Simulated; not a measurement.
CH3BrCl at 12 levels of theory: results, times and hardware

CH3BrCl has 6 atoms, and is taken here with a charge of −1 and with spin multiplicity 1. A run at the CCSD(T)/def2-TZVPPD level (196 basis functions) finished in 20 s, on 4 threads of a virtual AMD Turin. Every run below took under a minute.

Neighbour distances: C–Br 1.98 Å, C–H 1.08 Å. No bond of normal length joins CH3Br and Cl, which come within 2.93 Å. The geometry need not be a minimum. Single points, computed with an electronic-structure code. Hardware for each run: 4 threads of a virtual AMD Turin.

Method     Basis                        Energy (hartree)  Correlation energy (hartree)  HOMO–LUMO gap (eV)  Wall time  Notes
LDA        def2-TZVPPD (196 functions)  −3068.94228       –                             –                   1.6 s
PBE-D4     def2-TZVPPD (196 functions)  −3073.75177       –                             –                   1.5 s
B97M-V     def2-TZVPPD (196 functions)  −3073.80028       –                             –                   4.3 s
r²SCAN-D4  def2-TZVPPD (196 functions)  −3074.31021       –                             –                   2.3 s
HF         STO-3G (35 functions)        −3038.30250       –                             –                   0.20 s
B3LYP-D4   def2-TZVPPD (196 functions)  −3074.44088       –                             –                   2.1 s
PBE0-D4    def2-TZVPPD (196 functions)  −3073.88300       –                             4.53                2.2 s
ωB97M-V    def2-TZVPPD (196 functions)  −3074.18642       –                             –                   5.0 s
PBE-QIDH   def2-TZVPPD (196 functions)  −3073.48411       –                             –                   3.9 s      15 frozen orbitals
MP2        def2-QZVPPD (339 functions)  −3072.70639       −1.01785                      –                   11 s       15 frozen orbitals
RPA@PBE    def2-TZVPPD (196 functions)  −3072.65853       −1.07345                      –                   4.7 s      15 frozen orbitals
CCSD(T)    def2-TZVPPD (196 functions)  −3072.35684       −0.73097                      –                   20 s       15 frozen orbitals

At the same numerical settings on the same kind of machine, PBE-QIDH/def2-TZVPPD took about 2.7 times as long as PBE-D4/def2-TZVPPD, RPA@PBE/def2-TZVPPD about 3.2 times and CCSD(T)/def2-TZVPPD about 13 times. No ratio to PBE-D4/def2-TZVPPD is drawn for MP2/def2-QZVPPD, since the runs differ in settings.

The CCSD(T)/def2-TZVPPD run was launched with:
    dft run in.yaml --threads 4 --pin off --events-out ev --progress --plain --max-ram 9574MiB

Times are wall-clock times, each measured once on a host shared with other jobs, which makes it rough. The times of the program are those of a development build of December 2026. Unless noted, its times include a search for a lower state from other starts. The results hold for the settings shown, and need not be converged.
